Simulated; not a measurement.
# Timings for CH5AsOSi: PBE, CCSD(T) and more

CH5AsOSi (SMILES [AsH2][SiH]1CO1) has 9 atoms, and is taken here as neutral and with spin multiplicity 1. A run at the CCSD(T)/def2-TZVPP level (222 basis functions) needed 73 s, on 4 threads of an Intel Xeon Platinum 8259CL (Cascade Lake). Every run below took under five minutes.

Neighbour distances include: Si–As 2.35 Å, Si–O 1.67 Å, Si–C 1.81 Å, C–O 1.47 Å. Single points, run with an electronic-structure code. Hardware for each run: 4 threads of an Intel Xeon Platinum 8259CL (Cascade Lake).

| Method | Basis | Energy (hartree) | Correlation energy (hartree) | HOMO–LUMO gap (eV) | Dipole (D) | Wall time | Notes |
| --- | --- | --- | --- | --- | --- | --- | --- |
| PBE-D4 | def2-TZVPP (222 functions) | −2641.13797 | – | 4.88 | 1.73 | 2.2 s | also forces |
| r²SCAN-D4 | def2-TZVPP (222 functions) | −2641.65610 | – | 5.33 | 1.82 | 3.4 s | also forces |
| PBE0-D4 | def2-TZVPP (222 functions) | −2641.23218 | – | 6.93 | – | 2.6 s |  |
| ωB97M-V | def2-TZVPP (222 functions) | −2641.55397 | – | 10.92 | 1.99 | 10 s | also forces |
| ωB97X-V | def2-TZVPP (222 functions) | −2641.45828 | – | 11.28 | – | 6.5 s |  |
| B2PLYP | def2-TZVPP (222 functions) | −2641.16748 | – | – | – | 4.8 s | 16 frozen orbitals |
| MP2 | def2-QZVPP (423 functions) | −2639.98858 | −1.11861 | – | – | 18 s | 16 frozen orbitals |
| CCSD(T) | def2-TZVPP (222 functions) | −2639.67082 | −0.86078 | – | – | 73 s | 16 frozen orbitals |

On like hardware and at like settings, r²SCAN-D4/def2-TZVPP took about 1.6 times as long as PBE-D4/def2-TZVPP, and ωB97M-V/def2-TZVPP about 4.6 times. No ratio to PBE-D4/def2-TZVPP is drawn for the other higher levels, since the runs differ in settings.

The CCSD(T)/def2-TZVPP run was launched with `dft run in.yaml --threads 4 --pin off --events-out ev --progress --plain --max-ram 10444MiB`.

Times are wall-clock times, each measured once on a shared host, where other jobs can slow it. The times of the program are those of a development build of December 2026. Unless noted, its times include a search for a lower state from other starts. The results hold for the settings shown, and need not be converged.
